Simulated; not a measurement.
# Timings for C3H11MoN3O: BLYP, CCSD(T) and more

C3H11MoN3O (SMILES C[O][Mo](=[NH])(=[NH])[N](C)C) has 19 atoms, and is taken here as neutral and with spin multiplicity 1. A run at the CCSD(T)/def2-TZVPP level (427 basis functions) finished in 39 s, on one NVIDIA H100 GPU and 4 threads of an AMD EPYC 7R13 (Zen 3).

Neighbour distances include: Mo–O 1.89 Å, Mo–N 1.74 to 1.93 Å, C–O 1.40 Å, C–N 1.44 to 1.45 Å. Single points, computed with an electronic-structure code. Settings: core potential. Each run used one NVIDIA H100 GPU and 4 threads of an AMD EPYC 7R13 (Zen 3).

| Method | Basis | Energy (hartree) | Correlation energy (hartree) | HOMO–LUMO gap (eV) | Dipole (D) | Wall time | Notes |
| --- | --- | --- | --- | --- | --- | --- | --- |
| BLYP-D4 | def2-TZVPP (427 functions) | −428.76816 | – | 3.62 | – | 3.3 s |  |
| revPBE-D4 | def2-TZVPP (427 functions) | −428.87397 | – | 3.63 | – | 3.1 s |  |
| B97M-V | def2-TZVPP (427 functions) | −428.81666 | – | 4.04 | – | 4.6 s |  |
| r²SCAN-D4 | def2-TZVPP (427 functions) | −428.70932 | – | 3.93 | 1.64 | 4.5 s | also forces |
| CAM-B3LYP-D4 | def2-TZVPP (427 functions) | −428.64601 | – | 7.93 | – | 4.3 s |  |
| HSE06-D4 | def2-TZVPP (427 functions) | −428.41168 | – | 4.83 | – | 4.4 s |  |
| PBE0-D4 | def2-TZVPP (427 functions) | −428.43189 | – | 5.60 | – | 3.9 s |  |
| B2PLYP | def2-TZVPP (427 functions) | −428.49195 | – | – | – | 4.8 s | 7 frozen orbitals |
| MP2 | def2-QZVPP (810 functions) | −428.07320 | −2.17226 | – | – | 8.0 s | 7 frozen orbitals |
| RPA@PBE | def2-TZVPP (427 functions) | −428.80576 | −3.03973 | – | – | 3.7 s | 7 frozen orbitals |
| CCSD(T) | def2-TZVPP (427 functions) | −427.97944 | −2.10097 | – | – | 39 s | 7 frozen orbitals |

No ratio to BLYP-D4/def2-TZVPP is drawn for the higher levels, because of different settings or a GPU on a shared host.

The CCSD(T)/def2-TZVPP run was launched with `dft run in.yaml --threads 4 --pin off --events-out ev --progress --plain --max-ram 41984MiB --backend cuda --devices 0, --max-vram 37GiB`.

Times are wall-clock times, each measured once on a shared host, where other jobs can slow it. Other jobs may have used the GPU too. The times of the program are those of a development build of December 2026. Unless noted, its times include a search for a lower state from other starts. Results belong to these settings; their convergence is not shown here.
